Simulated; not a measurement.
Timings for C5H9BrO: HF and r²SCAN

C5H9BrO (SMILES C=C(CCBr)OC) has 16 atoms, and is taken here as neutral and with spin multiplicity 1. A run at the r²SCAN-D4/def2-SVP level (161 basis functions) took 2.1 s, on 4 threads of an Arm Neoverse V2. Every run below took under ten seconds.

Neighbour distances: C–Br 1.95 Å, C–O 1.37 to 1.41 Å, C–C 1.33 to 1.52 Å, C–H 1.07 to 1.09 Å. Single points, run with an electronic-structure code. Each one ran with 4 threads of an Arm Neoverse V2.

Method     Basis                     Energy (hartree)  Wall time  Notes
r²SCAN-D4  def2-SVP (161 functions)  −2844.62196       2.1 s      no search from other starts
HF         STO-3G (57 functions)     −2810.74744       0.20 s

No ratio is drawn from the two times, since the runs differ in settings.

The r²SCAN-D4/def2-SVP run was launched with:
    dft run input.yaml --threads 4 --pin off --max-ram 7830MiB --events-out events.jsonl --progress --plain --runs-dir runs

Each time is the wall time of a single run on a host shared with other jobs, which makes it rough. The program was a development build of December 2026, and later builds may differ in speed. Unless noted, its times include a search for a lower state from other starts. Results belong to these settings; their convergence is not shown here.
